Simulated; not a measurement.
# How long does CCSD(T) take for ZrN2?

ZrN2 has 3 atoms, and is taken here with a charge of +1 and with spin multiplicity 6, which need not be its ground state. A run at the CCSD(T)/def2-TZVPP level (118 basis functions) took 34 s, on one NVIDIA H100 GPU and 2 threads of an AMD EPYC 7R13 (Zen 3). Every run below took under a minute.

Neighbour distances: Zr–N 2.24 Å, N–N 1.13 Å. Single points, run with an electronic-structure code. Settings: def2-TZVPP (118 functions); unrestricted; core potential.

| Method | Energy (hartree) | Correlation energy (hartree) | Wall time | Hardware | Notes |
| --- | --- | --- | --- | --- | --- |
| PBE | −155.92380 | – | 7.0 s | 1 × NVIDIA H100 + 2 threads, AMD EPYC 7R13 (Zen 3) |  |
| B97M-V | −156.01836 | – | 10 s | 1 × NVIDIA H100 + 2 threads, AMD EPYC 7R13 (Zen 3) |  |
| r²SCAN | −156.00018 | – | 7.0 s | 1 × NVIDIA H100 + 2 threads, AMD EPYC 7R13 (Zen 3) |  |
| HF | −154.99941 | – | 46 s | 1 thread, AMD EPYC 7R13 (Zen 3) |  |
| B3LYP | −156.03274 | – | 3.0 s | 1 × NVIDIA H100 + 2 threads, AMD EPYC 7R13 (Zen 3) |  |
| PBE0 | −155.88826 | – | 4.0 s | 1 × NVIDIA H100 + 2 threads, AMD EPYC 7R13 (Zen 3) |  |
| ωB97M-V | −155.89702 | – | 9.5 s | 1 × NVIDIA H100 + 2 threads, AMD EPYC 7R13 (Zen 3) |  |
| B2PLYP | −155.77635 | – | 5.0 s | 1 × NVIDIA H100 + 2 threads, AMD EPYC 7R13 (Zen 3) | 6 frozen orbitals |
| RPA@PBE | −155.61744 | −0.69144 | 5.0 s | 1 × NVIDIA H100 + 2 threads, AMD EPYC 7R13 (Zen 3) | 6 frozen orbitals |
| CCSD(T) | −155.40153 | −0.40211 | 34 s | 1 × NVIDIA H100 + 2 threads, AMD EPYC 7R13 (Zen 3) | 6 frozen orbitals |

No ratio to PBE is drawn for the higher levels, because of searches for a lower state. The T1 diagnostic reaches 0.085, so coupled cluster is less dependable here than usual.

The CCSD(T) run was launched with `dft run in.yaml --threads 2 --pin off --events-out ev --progress --plain --max-ram 15360MiB --backend cuda --devices 0, --max-vram 18GiB`.

Each time is the wall time of a single run on a shared host, where other jobs can slow it. Other jobs may have used the GPU too. The times of the program are those of a development build of December 2026. Unless noted, its times include a search for a lower state from other starts. The results hold for the settings shown, and need not be converged.
